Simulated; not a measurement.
# The cost of calculations on C3H8GeOS

C3H8GeOS (SMILES C[O][GeH]1[CH2]C[S]1) has 14 atoms, and is taken here as neutral and with spin multiplicity 1. A run at the CCSD(T)/def2-SVP level (146 basis functions) finished in 35 s, on 4 threads of an Arm Neoverse V1. Every run below took under a minute.

Neighbour distances include: Ge–S 2.23 Å, Ge–O 1.78 Å, Ge–C 1.96 Å, C–S 1.86 Å. Single points, computed with an electronic-structure code. Each run used 4 threads of an Arm Neoverse V1.
- MP2 (def2-TZVPP, 326 functions; 18 frozen orbitals): 9.9 s; energy −2667.31137 hartree, correlation energy −1.18145 hartree
- CCSD(T) (def2-SVP, 146 functions; 18 frozen orbitals): 35 s; energy −2666.54832 hartree, correlation energy −1.04774 hartree

No cost ratio is given, since the runs differ in settings.

Another geometry was used too. Neighbour distances include: Ge–S 2.24 Å, Ge–O 1.76 Å, Ge–C 2.02 Å, C–S 1.85 Å. Single point, computed with an electronic-structure code. Settings: def2-SVP (146 functions); no search from other starts. r²SCAN-D4 took 2.5 s on 4 threads of an Arm Neoverse V1. Result: energy −2668.89569 hartree.

The CCSD(T)/def2-SVP run was launched with `dft run input.yaml --threads 4 --pin off --max-ram 7830MiB --events-out events.jsonl --progress --plain --runs-dir runs`.

Times are wall-clock times, each measured once on a shared host, where other jobs can slow it. The program was a development build of December 2026, and later builds may differ in speed. Unless noted, its times include a search for a lower state from other starts. The results hold for the settings shown, and need not be converged.
